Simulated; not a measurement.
# What PBE and r²SCAN cost for Rb3Mg

The system is a crystal of composition Rb3Mg. A run at the r²SCAN-D4+SOC level (4 atoms, 7×7×7 k mesh) finished in 1.8 min, on 2 threads of an Intel Xeon 6975P-C (Granite Rapids). Every run below took under five minutes.

Cell: 4 atoms, space group Imm2, edges of 8.553 Å, angles of 145.8°, 63.2° and 128.6°, 68.04 Å³ per atom. Single points with forces and stress, run with an electronic-structure code. Settings: a 7×7×7 k mesh.
- LDA (all-electron LAPW; no spin polarisation): 20 s on 2 threads of an Arm Neoverse V2; no gap, pressure −0.6 GPa, largest force 0.028 eV/Å
- PBE (plane waves to 420 eV with PAW; no spin polarisation; also fields on a grid): 44 s on 2 threads of an Intel Xeon at 2.5 GHz (Skylake/Cascade Lake); no gap, pressure 0.0 GPa, largest force 0.025 eV/Å
- r²SCAN-D4+SOC (plane waves to 500 eV with fully relativistic PAW; noncollinear spin): 1.8 min on 2 threads of an Intel Xeon 6975P-C (Granite Rapids); no gap, pressure 0.0 GPa, largest force 0.031 eV/Å

No ratio to PBE is drawn for r²SCAN-D4+SOC, since the runs differ in hardware and settings.

The r²SCAN-D4+SOC run was launched with `dft run input.yaml --threads 2 --pin off --max-ram 5632MiB --backend cpu --events-out ev --progress --plain --runs-dir out`.

Each time is the wall time of a single run on a host shared with other jobs, which makes it rough. The times of the program are those of a development build of December 2026. With spin, its times can include a search for a lower state. Results belong to these settings; their convergence is not shown here.
